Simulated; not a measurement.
# Timings for Si12O23Cl: PBE, HSE06 and more

The system is a supercell of composition Si12O23Cl with a charge of −1 per cell. A run at the HSE06 level (36 atoms, 1×1×1 shifted k mesh) finished in 19 s, on 8 threads of an Arm Neoverse V2, building on an earlier run.

Cell: 36 atoms, edges of 7.454, 7.454 and 10.042 Å, angles of 70.3°, 70.3° and 71.4°, 13.36 Å³ per atom. Single points with forces, computed with an electronic-structure code. Settings: a 1×1×1 shifted k mesh; no spin polarisation. Each one ran with 8 threads of an Arm Neoverse V2.

| Method | Basis | Gap (eV) | Largest force (eV/Å) | Wall time | Notes |
| --- | --- | --- | --- | --- | --- |
| PBE | PAW (an earlier set), 550 eV | 2.25 | 0.017 | 3.4 s |  |
| r²SCAN | PAW (an earlier set), 500 eV | 2.57 | 0.536 | 5.2 s |  |
| HSE06 | PAW (an earlier set), 420 eV | 3.29 | 0.529 | 19 s | started from an earlier run; also populations and analysis of states |

No ratio to PBE is drawn for r²SCAN or HSE06, since the runs differ in settings.

The HSE06 run was launched with `dft run input.yaml --threads 8 --pin off --max-ram 19783MiB --backend cpu --events-out ev --progress --plain --runs-dir out`.

Each time is the wall time of a single run on a host shared with other jobs, which makes it rough. The program was a development build of December 2026, and later builds may differ in speed. Gaps lie between the cell's highest filled and lowest empty level on the k mesh. The 1×1×1 mesh is coarse, and a denser one would cost more. The results hold for the settings shown, and need not be converged.
